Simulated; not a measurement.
# How long does r²SCAN take for Ti2Nb2Te3?

The system is a crystal of composition Ti2Nb2Te3. A run at the r²SCAN level (7 atoms, 8×8×4 k mesh) took 99 s, on 1 thread of an Intel Xeon at 2.5 GHz (Skylake/Cascade Lake). Every run below took under five minutes.

Cell: 7 atoms, space group P4/mmm, edges of 4.109, 4.109 and 9.556 Å, angles of 90°, 23.05 Å³ per atom. Single points with forces and stress, computed with an electronic-structure code. Settings: no spin polarisation. Each run used 1 thread of an Intel Xeon at 2.5 GHz (Skylake/Cascade Lake).
- PBE (plane waves to 420 eV with PAW; 6×6×2 mesh): 21 s; no gap, pressure 0.1 GPa, largest force 0.061 eV/Å
- r²SCAN (plane waves to 500 eV with PAW; 8×8×4 mesh): 99 s; no gap, pressure −0.7 GPa, largest force 0.140 eV/Å

No cost ratio is given, since the runs differ in settings.

The r²SCAN run was launched with `dft run input.yaml --threads 1 --pin off --max-ram 2560MiB --backend cpu --events-out ev --progress --plain --runs-dir out`.

Times are wall-clock times, each measured once on a shared host, where other jobs can slow it. The times of the program are those of a development build of December 2026. The results hold for the settings shown, and need not be converged.
